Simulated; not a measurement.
# How long does r²SCAN take for SiPH4O?

SiPH4O (SMILES [SiH3]O[PH-]) has 7 atoms, and is taken here with a charge of −1 and with spin multiplicity 1. A run at the r²SCAN-D4/def2-SVPD level (103 basis functions) finished in 1.6 s, on 2 threads of an Arm Neoverse V1. Every run below took under ten seconds.

Neighbour distances: P–O 1.75 Å, Si–O 1.58 Å, P–H 1.39 Å, Si–H 1.47 to 1.48 Å. Single points, run with an electronic-structure code. Each one ran with 2 threads of an Arm Neoverse V1.
- r²SCAN-D4 (def2-SVPD, 103 functions; no search from other starts): 1.6 s; energy −708.15160 hartree
- HF (STO-3G, 27 functions): 0.10 s; energy −698.44971 hartree

No ratio is drawn from the two times, since the runs differ in settings.

The r²SCAN-D4/def2-SVPD run was launched with `dft run input.yaml --threads 2 --pin off --max-ram 4350MiB --events-out events.jsonl --progress --plain --runs-dir runs`.

Times are wall-clock times, each measured once on a shared host, where other jobs can slow it. The times of the program are those of a development build of December 2026. Unless noted, its times include a search for a lower state from other starts. The results hold for the settings shown, and need not be converged.
